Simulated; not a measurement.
# How long does CCSD(T) take for CHBSi?

CHBSi has 4 atoms, and is taken here as neutral and with spin multiplicity 3, which need not be its ground state. A run at the CCSD(T)/def2-QZVPP level (214 basis functions) finished in 6.7 min, on 4 threads of an Arm Neoverse V1. Every run below took under ten minutes.

Neighbour distances: Si–C 1.69 Å, B–C 1.37 Å, B–H 1.18 Å. Single points, run with an electronic-structure code.

| Method | Basis | Energy (hartree) | Correlation energy (hartree) | Wall time | Hardware | Notes |
| --- | --- | --- | --- | --- | --- | --- |
| PBE | cc-pVDZ (51 functions) | −352.58823 | – | 9.0 s | 1 thread, Arm Neoverse V2 | unrestricted |
| r²SCAN | cc-pVDZ (51 functions) | −352.76094 | – | 24 s | 1 thread, Arm Neoverse V2 | unrestricted |
| HF | cc-pVDZ (51 functions) | −351.86757 | – | 3.0 s | 1 thread, Arm Neoverse V2 | unrestricted |
| B3LYP | cc-pVDZ (51 functions) | −352.84742 | – | 6.5 s | 1 thread, Arm Neoverse V2 | unrestricted |
| PBE0 | cc-pVDZ (51 functions) | −352.61892 | – | 5.5 s | 1 thread, Arm Neoverse V2 | unrestricted |
| ωB97M-V | cc-pVDZ (51 functions) | −352.77552 | – | 24 s | 1 thread, Arm Neoverse V2 | unrestricted |
| B2PLYP | cc-pVDZ (51 functions) | −352.62804 | – | 12 s | 1 thread, Arm Neoverse V2 | 7 frozen orbitals; unrestricted |
| MP2 | cc-pVDZ (51 functions) | −352.10065 | −0.23968 | 6.5 s | 1 thread, Arm Neoverse V2 | 7 frozen orbitals; restricted open-shell; also forces |
| RPA@PBE | cc-pVDZ (51 functions) | −352.29780 | −0.46189 | 11 s | 1 thread, Arm Neoverse V2 | 7 frozen orbitals; unrestricted |
| SC-NEVPT2(10,10) | cc-pVDZ (51 functions) | −352.11801 | – | 45 s | 1 thread, Arm Neoverse V2 | frozen core; restricted open-shell |
| BCCD | cc-pVDZ (51 functions) | −352.14721 | −0.28302 | 18 s | 1 thread, Arm Neoverse V2 | 7 frozen orbitals; unrestricted |
| CCSD(T) | cc-pVDZ (51 functions) | −352.16387 | −0.29968 | 19 s | 1 thread, Arm Neoverse V2 | 7 frozen orbitals; unrestricted |
| CCSD(T) | def2-TZVPP (118 functions) | −352.24639 | −0.35472 | 36 s | 1 × NVIDIA H100 + 2 threads, AMD EPYC 7R13 (Zen 3) | 7 frozen orbitals; unrestricted |
| CCSD(T) | def2-QZVPP (214 functions) | −352.27531 | −0.37221 | 6.7 min | 4 threads, Arm Neoverse V1 | 7 frozen orbitals; unrestricted |
| CCSDT(Q) | cc-pVDZ (51 functions) | −352.16780 | −0.30360 | 78 s | 1 thread, Arm Neoverse V2 | 7 frozen orbitals; unrestricted |

No ratio to PBE/cc-pVDZ is drawn for the higher levels, because of different hardware or settings or searches for a lower state. Some correlated runs don't start from the lowest Hartree–Fock determinant. ⟨S²⟩ of the unrestricted determinant reaches 2.19, against 2.00 for a pure spin state. CCSDT(Q)/cc-pVDZ lies 3.93 millihartree below CCSD(T)/cc-pVDZ. The T1 diagnostic reaches 0.097, so coupled cluster is less dependable here than usual. A busy host probably lengthened the run of CCSD(T)/def2-TZVPP.

The CCSD(T)/def2-QZVPP run was launched with `dft run in.yaml --threads 4 --pin off --events-out ev --progress --plain --max-ram 9574MiB`.

Each time is the wall time of a single run on a host shared with other jobs, which makes it rough. Other jobs may have used the GPU too. The times of the program are those of a development build of December 2026. Unless noted, its times include a search for a lower state from other starts. The results hold for the settings shown, and need not be converged.
